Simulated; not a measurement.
# What PBEsol and HSE06 cost for In33P31

The system is a supercell of composition In33P31 with a charge of +3 per cell. A run at the HSE06 level (64 atoms, 1×1×1 shifted k mesh) needed 56 s, on one NVIDIA GB200 GPU and 8 threads of an Arm Neoverse V2.

Cell: 64 atoms, edges of 11.756 Å, angles of 90°, 25.39 Å³ per atom. Single point with forces, populations and analysis of states, computed with an electronic-structure code. Settings: plane waves to 420 eV with PAW; a 1×1×1 shifted k mesh; spin-polarised; symmetry off. HSE06 took 56 s on one NVIDIA GB200 GPU and 8 threads of an Arm Neoverse V2. Result: largest force 0.276 eV/Å.

At one k point in this cell, the results of HSE06 may be off.

Starting cell: 64 atoms, edges of 11.756 Å, angles of 90°, 25.39 Å³ per atom. Its atoms' positions may differ from those above. Relaxation of the atoms, run with an electronic-structure code. Further output: populations. Settings: plane waves to 420 eV with PAW; a 1×1×1 shifted k mesh; spin-polarised; symmetry off. PBEsol took 6.6 s on one NVIDIA GB200 GPU and 8 threads of an Arm Neoverse V2. Result: gap 0.33 eV, net moment 1.00 μB.

The HSE06 run was launched with `dft run in.yaml --threads 8 --pin off --max-ram 118750MiB --runs-dir r --events-out ev --progress --plain --backend cuda --devices 0, --max-vram 170GiB`.

Times are wall-clock times, each measured once on a shared host, where other jobs can slow it. Other jobs may have used the GPU too. The program was a development build of December 2026, and later builds may differ in speed. With spin, its times can include a search for a lower state. Gaps lie between the cell's highest filled and lowest empty level on the k mesh. The results hold for the settings shown, and need not be converged.
